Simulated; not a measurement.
# What HF and r²SCAN cost for C5H12Si

C5H12Si (SMILES CCCC=C[SiH3]) has 18 atoms, and is taken here as neutral and with spin multiplicity 1. A run at the r²SCAN-D4/def2-SVP level (148 basis functions) finished in 2.0 s, on 4 threads of an Arm Neoverse V1. Every run below took under ten seconds.

Neighbour distances: Si–C 1.88 Å, C–C 1.33 to 1.53 Å, Si–H 1.47 Å, C–H 1.08 to 1.09 Å. Single points, computed with an electronic-structure code. Each run used 4 threads of an Arm Neoverse V1.
- r²SCAN-D4 (def2-SVP, 148 functions; no search from other starts): 2.0 s; energy −486.83006 hartree
- HF (STO-3G, 46 functions): 0.18 s; energy −479.60206 hartree

No ratio is drawn from the two times, since the runs differ in settings.

The r²SCAN-D4/def2-SVP run was launched with `dft run input.yaml --threads 4 --pin off --max-ram 7830MiB --events-out events.jsonl --progress --plain --runs-dir runs`.

Times are wall-clock times, each measured once on a host shared with other jobs, which makes it rough. The program was a development build of December 2026, and later builds may differ in speed. Unless noted, its times include a search for a lower state from other starts. The results hold for the settings shown, and need not be converged.
